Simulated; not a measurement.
# What PBE and RPA@PBE cost for CrCl3

CrCl3 has 4 atoms, and is taken here as neutral and with spin multiplicity 2. A run at the RPA@PBE/def2-TZVP level (156 basis functions) took 4.8 s, on 2 threads of an Intel Xeon 6975P-C (Granite Rapids), building on an earlier run. Every run below took under a minute.

Neighbour distances: Cr–Cl 2.12 Å. Single points, computed with an electronic-structure code. Settings: def2-TZVP (156 functions); unrestricted; no search from other starts; started from an earlier run. Each run used 2 threads of an Intel Xeon 6975P-C (Granite Rapids).

| Method | Energy (hartree) | Correlation energy (hartree) | Wall time | Notes |
| --- | --- | --- | --- | --- |
| LDA | −2418.54358 | – | 9.0 s |  |
| revPBE-D4 | −2424.90937 | – | 6.0 s |  |
| r²SCAN-D4 | −2425.14077 | – | 13 s |  |
| HF | −2421.92991 | – | 8.0 s |  |
| HSE06-D4 | −2424.53715 | – | 13 s |  |
| r²SCAN0-D4 | −2425.07945 | – | 20 s |  |
| ωB97M-V | −2425.08189 | – | 44 s |  |
| MP2 | −2422.87057 | −0.94066 | 8.0 s | 20 frozen orbitals |
| RPA@PBE | −2423.37859 | −1.58366 | 4.8 s | 20 frozen orbitals |

No ratio to LDA is drawn for the higher levels, because of a start from an earlier run. ⟨S²⟩ of the unrestricted determinant reaches 1.77, against 0.75 for a pure spin state.

Another geometry was used too. Neighbour distances: Cr–Cl 2.13 Å. Single points, computed with an electronic-structure code. Settings: def2-TZVP (156 functions); unrestricted; no search from other starts; started from an earlier run. Hardware for each run: 2 threads of an AMD EPYC 7R43 (Zen 3).

| Method | Energy (hartree) | Wall time | Notes |
| --- | --- | --- | --- |
| PBE-D4 | −2424.46618 | 13 s |  |
| B2PLYP | −2424.64180 | 28 s | 20 frozen orbitals |

No ratio is drawn from the two times, because of a start from an earlier run. ⟨S²⟩ of the unrestricted determinant reaches 1.76, against 0.75 for a pure spin state.

The RPA@PBE run was launched with `dft run in.yaml --threads 2 --pin off --events-out ev --progress --plain --max-ram 4352MiB`.

Each time is the wall time of a single run on a host shared with other jobs, which makes it rough. The times of the program are those of a development build of December 2026. The results hold for the settings shown, and need not be converged.
